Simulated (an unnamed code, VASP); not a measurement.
# Timings for Cd16Te13Se3: PBEsol, HSE06 and more

The system is a periodic cell of composition Cd16Te13Se3. A run at the HSE06 level (64 atoms, 1×1×1 k mesh) finished in 28 min in VASP, on one NVIDIA H100 GPU and 1 MPI rank on an Intel Xeon Platinum 8481C (Sapphire Rapids).

Cell: 64 atoms, space group P1, edges of 12.825 Å, angles of 90°, 32.96 Å³ per atom. Single points with forces and stress, run with VASP 6.6.1. Settings: no spin polarisation.
- PBEsol (plane waves to 500 eV with PAW (Cd, Se, Te); 1×1×1 shifted mesh; symmetry off): 4.1 min with 4 MPI ranks on an Intel Xeon 6975P-C (Granite Rapids); gap 1.53 eV, pressure 0.2 GPa, largest force 0.023 eV/Å
- r²SCAN (plane waves to 520 eV with PAW (Cd, Se, Te); 1×1×1 mesh): 11 min with 4 MPI ranks on an AMD EPYC 7R13 (Zen 3); gap 1.07 eV, pressure 1.7 GPa, largest force 0.073 eV/Å
- HSE06 (plane waves to 520 eV with PAW (Cd, Se, Te); 1×1×1 mesh; PRECFOCK = Fast): 28 min on one NVIDIA H100 GPU and 1 MPI rank on an Intel Xeon Platinum 8481C (Sapphire Rapids); gap 1.43 eV, pressure 1.7 GPa, largest force 0.063 eV/Å

No ratio to PBEsol is drawn for r²SCAN or HSE06, since the runs differ in hardware and settings. The times of r²SCAN and HSE06 include a first step with PBE, which took 2.8 min and 2.6 min.

The cell is the same as above. Single points with forces, populations and analysis of states, run with the unnamed code. Settings: a 1×1×1 k mesh; no spin polarisation. Each one ran with one NVIDIA GB200 GPU and 8 threads of an Arm Neoverse V2.
- r²SCAN (plane waves to 500 eV with PAW): gap 1.08 eV, largest force 0.057 eV/Å
- HSE06 (plane waves to 420 eV with PAW): gap 1.48 eV, largest force 0.049 eV/Å

Each step of the HSE06 (VASP) run was launched with `mpirun -np 1 vasp_gam > vasp.out`.

Times are wall-clock times, each measured once on a host shared with other jobs, which makes it rough. Other jobs may have used the GPU too. The unnamed code was a development build of December 2026. Gaps are read on the k mesh, which can miss the band edges. Results belong to these settings; their convergence is not shown here.
